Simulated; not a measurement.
# C6H2MoO6: results and run times by method

C6H2MoO6 has 15 atoms, and is taken here with a charge of −1 and with spin multiplicity 2. A run at the PBE0-D4/def2-TZVP level (424 basis functions) needed 1.8 min, on 4 threads of an Intel Xeon at 2.5 GHz. Every run below took under five minutes.

Neighbour distances: Mo–C 2.05 to 2.09 Å, C–O 1.15 to 1.32 Å, O–H 0.97 Å, C–H 1.11 Å. Single points, computed with an electronic-structure code. Settings: def2-TZVP (424 functions); unrestricted; no search from other starts; core potential. Each one ran with 4 threads of an Intel Xeon at 2.5 GHz.

| Method | Energy (hartree) | Wall time | Notes |
| --- | --- | --- | --- |
| PBE-D4 | −749.14689 | 41 s | started from an earlier run |
| r²SCAN-D4 | −749.52228 | 63 s | started from an earlier run |
| PBE0-D4 | −749.04996 | 1.8 min |  |

No ratio to PBE-D4 is drawn for r²SCAN-D4 or PBE0-D4, because of different settings or a start from an earlier run. The highest filled level lies above zero in at least one run, where the extra charge is then held only by the finite basis.

The PBE0-D4 run was launched with `dft run in.yaml --threads 4 --pin off --events-out ev --progress --plain --max-ram 9574MiB`.

Each time is the wall time of a single run on a shared host, where other jobs can slow it. The times of the program are those of a development build of December 2026. Results belong to these settings; their convergence is not shown here.
